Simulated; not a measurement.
# What r²SCAN and CCSD(T) cost for C4H9GeN

C4H9GeN (SMILES C=[C]([GeH3])C=CN) has 15 atoms, and is taken here as neutral and with spin multiplicity 1. A run at the CCSD(T)/def2-SVP level (147 basis functions) needed 93 s, on 2 threads of an Intel Xeon at 2.5 GHz (Skylake/Cascade Lake). Every run below took under five minutes.

Neighbour distances include: Ge–C 1.96 Å, C–N 1.38 Å, C–C 1.35 to 1.45 Å, Ge–H 1.54 to 1.55 Å. Single points, computed with an electronic-structure code. Each one ran with 2 threads of an Intel Xeon at 2.5 GHz (Skylake/Cascade Lake).

| Method | Basis | Energy (hartree) | Correlation energy (hartree) | Wall time | Notes |
| --- | --- | --- | --- | --- | --- |
| MP2 | def2-TZVPP (329 functions) | −2287.68295 | −1.12543 | 42 s | 14 frozen orbitals |
| CCSD(T) | def2-SVP (147 functions) | −2287.08754 | −1.02983 | 93 s | 14 frozen orbitals |

No ratio is drawn from the two times, since the runs differ in settings.

Another geometry was used too. Neighbour distances include: Ge–C 1.96 Å, C–N 1.37 Å, C–C 1.34 to 1.44 Å, Ge–H 1.50 Å. Single point, run with an electronic-structure code. Settings: def2-SVP (147 functions); no search from other starts. r²SCAN-D4 took 4.5 s on 2 threads of an Intel Xeon at 2.5 GHz (Skylake/Cascade Lake). Result: energy −2288.99685 hartree, HOMO–LUMO gap 3.84 eV.

The CCSD(T)/def2-SVP run was launched with `dft run input.yaml --threads 2 --pin off --max-ram 5220MiB --events-out events.jsonl --progress --plain --runs-dir runs`.

Times are wall-clock times, each measured once on a host shared with other jobs, which makes it rough. The program was a development build of December 2026, and later builds may differ in speed. Unless noted, its times include a search for a lower state from other starts. Results belong to these settings; their convergence is not shown here.
